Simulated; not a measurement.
# The cost of calculations on C2HLiN

C2HLiN (SMILES [Li]1[C]2[CH][N]12) has 5 atoms, and is taken here as neutral and with spin multiplicity 2. A run at the r²SCAN-D4/def2-SVP level (56 basis functions) needed 2.6 s, on 1 thread of an Arm Neoverse V1. Every run below took under ten seconds.

Neighbour distances include: C–N 1.34 to 1.59 Å, C–C 1.33 Å, Li–N 1.81 Å, Li–C 1.92 Å. Single points, computed with an electronic-structure code. Settings: unrestricted. Each one ran with 1 thread of an Arm Neoverse V1.

| Method | Basis | Energy (hartree) | Wall time | Notes |
| --- | --- | --- | --- | --- |
| r²SCAN-D4 | def2-SVP (56 functions) | −138.76813 | 2.6 s | no search from other starts |
| HF | STO-3G (21 functions) | −136.31880 | 0.20 s |  |

No cost ratio is given, since the runs differ in settings. ⟨S²⟩ of the unrestricted determinant reaches 0.95, against 0.75 for a pure spin state.

The r²SCAN-D4/def2-SVP run was launched with `dft run input.yaml --threads 1 --pin off --max-ram 2610MiB --events-out events.jsonl --progress --plain --runs-dir runs`.

Each time is the wall time of a single run on a host shared with other jobs, which makes it rough. The program was a development build of December 2026, and later builds may differ in speed. Unless noted, its times include a search for a lower state from other starts. The results hold for the settings shown, and need not be converged.
